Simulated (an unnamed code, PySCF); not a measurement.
# How long does CCSD(T) take for C4H7PS?

C4H7PS (SMILES CCC1=C[PH]1=S) has 13 atoms, and is taken here as neutral and with spin multiplicity 1. A run at the CCSD(T)/def2-SVP level (127 basis functions) needed 25 s in the unnamed code, on 2 threads of an Intel Xeon at 2.7 GHz.

Neighbour distances include: P–S 1.94 Å, C–P 1.78 to 1.79 Å, C–C 1.34 to 1.53 Å, P–H 1.42 Å. Single points, run with the unnamed code. Each one ran with 2 threads of an Intel Xeon at 2.7 GHz.

| Method | Basis | Energy (hartree) | Correlation energy (hartree) | Wall time | Notes |
| --- | --- | --- | --- | --- | --- |
| MP2 | def2-TZVPP (306 functions) | −894.82967 | −0.98543 | 18 s | 14 frozen orbitals |
| CCSD(T) | def2-SVP (127 functions) | −894.28616 | −0.88340 | 25 s | 14 frozen orbitals |

No cost ratio is given, since the runs differ in settings.

Another geometry was used too. Neighbour distances include: P–S 1.93 Å, C–P 1.80 to 1.81 Å, C–C 1.34 to 1.53 Å, P–H 1.39 Å. NMR calculation with field gradients, run with PySCF 2.14.0 (with in-house routines). Settings: pcSseg-1 (151 functions); density fitting; PBE0. Result: mean C shielding 96.0 ppm, mean H shielding 28.08 ppm, HOMO–LUMO gap 5.76 eV.

Another geometry was used too. Neighbour distances include: P–S 1.93 Å, C–P 1.81 Å, C–C 1.34 to 1.53 Å, P–H 1.39 Å. Single point, computed with the unnamed code. Settings: def2-SVP (127 functions); no search from other starts. r²SCAN-D4 took 2.9 s on 2 threads of an Intel Xeon at 2.7 GHz. Result: energy −895.63303 hartree.

The CCSD(T)/def2-SVP run was launched with `dft run input.yaml --threads 2 --pin off --max-ram 4350MiB --events-out events.jsonl --progress --plain --runs-dir runs`.

Each time is the wall time of a single run on a host shared with other jobs, which makes it rough. The unnamed code was a development build of December 2026, and later builds may differ in speed. Unless noted, its times include a search for a lower state from other starts. The results hold for the settings shown, and need not be converged.
